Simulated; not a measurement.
# What PBE and r²SCAN cost for Li2GeN

The system is a crystal of composition Li2GeN. A run at the r²SCAN level (8 atoms, 10×6×6 k mesh) took 4.1 min, on 1 thread of an AMD EPYC 7R32 (Zen 2). Every run below took under five minutes.

Cell: 8 atoms, space group P2_1/m, edges of 3.393, 5.067 and 5.881 Å, angles of 90°, 91° and 90°, 12.64 Å³ per atom. Single points with forces and stress, run with an electronic-structure code. Settings: no spin polarisation. Hardware for each run: 1 thread of an AMD EPYC 7R32 (Zen 2).
- PBE (plane waves to 420 eV with PAW; 6×4×4 mesh): 6.3 s; no gap, pressure 0.0 GPa, largest force 0.050 eV/Å
- r²SCAN (plane waves to 500 eV with PAW; 10×6×6 mesh; also bands on a path, DOS, Bader charges, populations and fields on a grid): 4.1 min; no gap, pressure −2.1 GPa, largest force 0.447 eV/Å

No cost ratio is given, since the runs differ in settings.

The r²SCAN run was launched with `dft run input.yaml --threads 1 --pin off --max-ram 2560MiB --backend cpu --events-out ev --progress --plain --runs-dir out`.

Each time is the wall time of a single run on a host shared with other jobs, which makes it rough. The times of the program are those of a development build of December 2026. The results hold for the settings shown, and need not be converged.
